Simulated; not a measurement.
# CH6NaO4 at 6 levels of theory: results, times and hardware

CH6NaO4 has 12 atoms, and is taken here with a charge of +1 and with spin multiplicity 1. A run at the B2PLYP/def2-TZVPP level took 5.0 s, on 4 threads of an Intel Xeon Platinum 8488C (Sapphire Rapids). Every run below took under ten seconds.

Neighbour distances: Na–O 2.28 to 2.59 Å, C–O 1.21 to 1.30 Å, O–H 0.96 to 0.99 Å, C–H 1.10 Å. No bond of normal length joins H2O and CH4NaO3, which come within 1.76 Å. Single points, run with an electronic-structure code. Settings: def2-TZVPP. Each one ran with 4 threads of an Intel Xeon Platinum 8488C (Sapphire Rapids).

| Method | Energy (hartree) | Wall time | Notes |
| --- | --- | --- | --- |
| PBE-D4 | −504.45327 | 1.7 s |  |
| r²SCAN-D4 | −504.73174 | 2.9 s |  |
| B3LYP-D4 | −504.95887 | 2.6 s |  |
| PBE0-D4 | −504.46461 | 2.3 s |  |
| ωB97M-V | −504.80284 | 6.1 s |  |
| B2PLYP | −504.63677 | 5.0 s | 6 frozen orbitals |

On like hardware and at like settings, r²SCAN-D4 took about 1.7 times as long as PBE-D4, ωB97M-V about 3.6 times and B2PLYP about 2.9 times.

The B2PLYP run was launched with `dft run input.yaml --threads 4 --pin off --max-ram 10240MiB --backend cpu --events-out ev --progress --plain --runs-dir out`.

Each time is the wall time of a single run on a shared host, where other jobs can slow it. The times of the program are those of a development build of December 2026. Unless noted, its times include a search for a lower state from other starts. The results hold for the settings shown, and need not be converged.
